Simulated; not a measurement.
# The cost of calculations on C10H11ClP2Pt

C10H11ClP2Pt has 25 atoms, and is taken here as neutral and with spin multiplicity 3, which need not be its ground state. A run at the MP2/def2-SVP level (281 basis functions) needed 76 s, on 6 threads of an AMD EPYC, building on an earlier run. Every run below took under five minutes.

Neighbour distances include: Pt–Cl 2.38 Å, Pt–P 2.33 Å, C–P 1.77 to 1.78 Å, C–C 1.39 to 1.41 Å. Single points, run with an electronic-structure code. Settings: def2-SVP (281 functions); unrestricted; no search from other starts; core potential; started from an earlier run. Each run used 6 threads of an AMD EPYC.

| Method | Energy (hartree) | Correlation energy (hartree) | Wall time | Notes |
| --- | --- | --- | --- | --- |
| PBE-D4 | −1648.40146 | – | 27 s |  |
| r²SCAN-D4 | −1649.07997 | – | 58 s |  |
| PBE0-D4 | −1648.46126 | – | 54 s |  |
| MP2 | −1645.79230 | −1.97935 | 76 s | 25 frozen orbitals |

No ratio to PBE-D4 is drawn for r²SCAN-D4, PBE0-D4 or MP2, because of a start from an earlier run. ⟨S²⟩ of the unrestricted determinant reaches 3.34, against 2.00 for a pure spin state.

The MP2 run was launched with `dft run in.yaml --threads 6 --pin off --events-out ev --progress --plain --max-ram 7833MiB`.

Each time is the wall time of a single run on a shared host, where other jobs can slow it. The program was a development build of December 2026, and later builds may differ in speed. Results belong to these settings; their convergence is not shown here.
